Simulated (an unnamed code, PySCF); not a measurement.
# How long does full CI take for CClF2?

CClF2 has 4 atoms, and is taken here with a charge of +1 and with spin multiplicity 1. A run at the full CI/STO-3G level (24 basis functions) finished in 12 s in the unnamed code, on 1 thread of an Arm Neoverse V2.

Neighbour distances: C–Cl 1.72 Å, C–F 1.31 Å. Single points, computed with the unnamed code. Settings: STO-3G (24 functions). Each run used 1 thread of an Arm Neoverse V2.

| Method | Energy (hartree) | Correlation energy (hartree) | Wall time | Notes |
| --- | --- | --- | --- | --- |
| PBE | −688.85598 | – | 1.0 s |  |
| revPBE | −689.15069 | – | 1.0 s |  |
| r²SCAN | −689.20863 | – | 2.4 s |  |
| HF | −687.70308 | – | 0.12 s |  |
| B3LYP | −689.24488 | – | 1.1 s |  |
| HSE06 | −688.92469 | – | 1.3 s |  |
| PBE0 | −688.93977 | – | 1.0 s |  |
| B2PLYP | −688.84229 | – | 1.5 s | 8 frozen orbitals |
| MP2 | −687.84724 | −0.14416 | 0.14 s | 8 frozen orbitals |
| RPA@PBE | −687.96239 | −0.30771 | 1.5 s | 8 frozen orbitals |
| CCSD(T) | −687.88046 | −0.17739 | 0.20 s | 8 frozen orbitals |
| CCSDT | −687.88222 | −0.17915 | 0.48 s | 8 frozen orbitals |
| CCSDT(Q) | −687.88284 | −0.17976 | 0.54 s | 8 frozen orbitals |
| CCSDTQ | −687.88261 | −0.17954 | 17 s | 8 frozen orbitals |
| full CI | −687.88247 | – | 12 s | 8 frozen orbitals |

At the same numerical settings on the same kind of machine, B2PLYP took about 1.5 times as long as PBE, RPA@PBE about 1.5 times and full CI about 12 times. No ratio to PBE is drawn for some of the others, because of different settings or a very short run. CCSDTQ lies 2.15 millihartree below CCSD(T).

The geometry is the same as above. Single points, computed with PySCF 2.14.0. Settings: STO-6G (24 functions).

| Method | Energy (hartree) | Correlation energy (hartree) | HOMO–LUMO gap (eV) | Notes |
| --- | --- | --- | --- | --- |
| PBE | −694.51495 | – | 2.86 |  |
| r²SCAN | −694.87546 | – | 3.20 |  |
| B3LYP | −694.90504 | – | 4.84 |  |
| B2PLYP | −694.48784 | – | – | 8 frozen orbitals |
| MP2 | −693.46592 | −0.14454 | – | 8 frozen orbitals |
| CISD | −693.47926 | −0.15788 | – | 8 frozen orbitals |
| CCSD(T) | −693.49963 | −0.17825 | – | 8 frozen orbitals |
| CCSDT(Q) | −693.50209 | −0.18071 | – | 8 frozen orbitals |

CCSDT(Q) lies 2.46 millihartree below CCSD(T).

The full CI/STO-3G run was launched with `dft run run.yaml --threads 1 --pin off --max-ram 2610MiB --events-out events.jsonl --progress --plain --runs-dir runs`.

Each time is the wall time of a single run on a host shared with other jobs, which makes it rough. The unnamed code was a development build of December 2026, and later builds may differ in speed. Unless noted, its times include a search for a lower state from other starts. Results belong to these settings; their convergence is not shown here.
